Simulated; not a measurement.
# What BLYP and CCSD(T) cost for SnSiPH4Cl

SnSiPH4Cl (SMILES [Cl][SnH]1[SiH2][PH]1) has 8 atoms, and is taken here as neutral and with spin multiplicity 1. A run at the CCSD(T)/def2-TZVPP level (232 basis functions) finished in 2.1 min, on 4 threads of an Arm Neoverse V1.

Neighbour distances include: Sn–Cl 2.33 Å, Sn–P 2.57 Å, Sn–Si 2.48 Å, Si–P 2.27 Å. Single points, computed with an electronic-structure code. Settings: core potential. Each run used 4 threads of an Arm Neoverse V1.

| Method | Basis | Energy (hartree) | Correlation energy (hartree) | HOMO–LUMO gap (eV) | Dipole (D) | Wall time | Notes |
| --- | --- | --- | --- | --- | --- | --- | --- |
| BLYP-D4 | def2-TZVPP (232 functions) | −1307.76352 | – | 2.92 | – | 2.3 s |  |
| revPBE-D4 | def2-TZVPP (232 functions) | −1307.67660 | – | 3.04 | – | 2.3 s |  |
| B97M-V | def2-TZVPP (232 functions) | −1307.54263 | – | 3.44 | – | 11 s |  |
| r²SCAN-D4 | def2-TZVPP (232 functions) | −1307.81768 | – | 3.41 | 2.90 | 5.5 s | also forces |
| HSE06-D4 | def2-TZVPP (232 functions) | −1307.40527 | – | 3.99 | – | 4.0 s |  |
| LC-ωPBE | def2-TZVPP (232 functions) | −1307.52084 | – | 9.12 | – | 2.9 s |  |
| PBE0-D4 | def2-TZVPP (232 functions) | −1307.42856 | – | 4.74 | – | 3.4 s |  |
| PBE-QIDH | def2-TZVPP (232 functions) | −1306.96546 | – | – | – | 6.5 s | 19 frozen orbitals |
| MP2 | def2-QZVPP (412 functions) | −1305.98210 | −1.04121 | – | – | 18 s | 19 frozen orbitals |
| RPA@PBE | def2-TZVPP (232 functions) | −1306.11945 | −1.27683 | – | – | 5.5 s | 19 frozen orbitals |
| CCSD(T) | def2-TZVPP (232 functions) | −1305.77268 | −0.86500 | – | – | 2.1 min | 19 frozen orbitals |

At the same numerical settings on the same kind of machine, PBE-QIDH/def2-TZVPP took about 2.8 times as long as BLYP-D4/def2-TZVPP, RPA@PBE/def2-TZVPP about 2.4 times and CCSD(T)/def2-TZVPP about 54 times. No ratio to BLYP-D4/def2-TZVPP is drawn for r²SCAN-D4/def2-TZVPP or MP2/def2-QZVPP, since the runs differ in settings.

The CCSD(T)/def2-TZVPP run was launched with `dft run in.yaml --threads 4 --pin off --events-out ev --progress --plain --max-ram 10444MiB`.

Times are wall-clock times, each measured once on a shared host, where other jobs can slow it. The times of the program are those of a development build of December 2026. Unless noted, its times include a search for a lower state from other starts. Results belong to these settings; their convergence is not shown here.
